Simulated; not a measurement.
How long does CCSDT(Q) take for MgBr?

MgBr has 2 atoms, and is taken here as neutral and with spin multiplicity 4, which need not be its ground state. A run at the CCSDT(Q)/aug-cc-pVDZ level (63 basis functions) took 69 s, on 1 thread of an Arm Neoverse V1. Every run below took under five minutes.

Neighbour distances: Mg–Br 2.47 Å. Single points, computed with an electronic-structure code. Settings: aug-cc-pVDZ (63 functions). Each run used 1 thread of an Arm Neoverse V1.

Method    Energy (hartree)  Correlation energy (hartree)  Wall time  Notes
PBE       −2773.53917       –                             12 s       unrestricted
r²SCAN    −2774.01079       –                             50 s       unrestricted
HF        −2771.89625       –                             4.1 s      unrestricted
B3LYP     −2774.09697       –                             22 s       unrestricted
PBE0      −2773.65133       –                             15 s       unrestricted
ωB97M-V   −2773.88499       –                             31 s       unrestricted
B2PLYP    −2773.50578       –                             17 s       19 frozen orbitals; unrestricted
MP2       −2772.02378       −0.13139                      1.8 s      10 frozen orbitals; restricted open-shell; no search from other starts
RPA@PBE   −2772.10271       −0.22293                      21 s       19 frozen orbitals; unrestricted
CCSD(T)   −2772.02343       −0.12717                      21 s       19 frozen orbitals; unrestricted
CCSDT(Q)  −2772.02643       −0.13017                      69 s       19 frozen orbitals; unrestricted

No ratio to PBE is drawn for the higher levels, because of different settings or searches for a lower state. CCSDT(Q) lies 3.00 millihartree below CCSD(T).

The CCSDT(Q) run was launched with:
    dft run in.yaml --threads 1 --pin off --events-out ev --progress --plain --max-ram 2393MiB

Times are wall-clock times, each measured once on a shared host, where other jobs can slow it. The program was a development build of December 2026, and later builds may differ in speed. Unless noted, its times include a search for a lower state from other starts. Results belong to these settings; their convergence is not shown here.
